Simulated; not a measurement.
# B7N: results and run times by method

B7N has 8 atoms, and is taken here with a charge of −1 and with spin multiplicity 2. A run at the PBE0-D4/def2-TZVPD level (296 basis functions) took 60 s, on 4 threads of an Intel Xeon Platinum 8259CL (Cascade Lake). Every run below took under five minutes.

Neighbour distances: B–N 1.37 to 1.60 Å, B–B 1.54 to 1.77 Å. Single points, run with an electronic-structure code. Settings: def2-TZVPD (296 functions); unrestricted; no search from other starts. Each run used 4 threads of an Intel Xeon Platinum 8259CL (Cascade Lake).

| Method | Energy (hartree) | Wall time | Notes |
| --- | --- | --- | --- |
| PBE-D4 | −228.32661 | 19 s | started from an earlier run |
| B97M-V | −228.73299 | 77 s | started from an earlier run |
| PBE0-D4 | −228.33622 | 60 s |  |

No ratio to PBE-D4 is drawn for B97M-V or PBE0-D4, because of different settings or a start from an earlier run. The highest filled level lies above zero in at least one run, where the extra charge is then held only by the finite basis.

The PBE0-D4 run was launched with `dft run in.yaml --threads 4 --pin off --events-out ev --progress --plain --max-ram 4787MiB`.

Times are wall-clock times, each measured once on a shared host, where other jobs can slow it. The program was a development build of December 2026, and later builds may differ in speed. The results hold for the settings shown, and need not be converged.
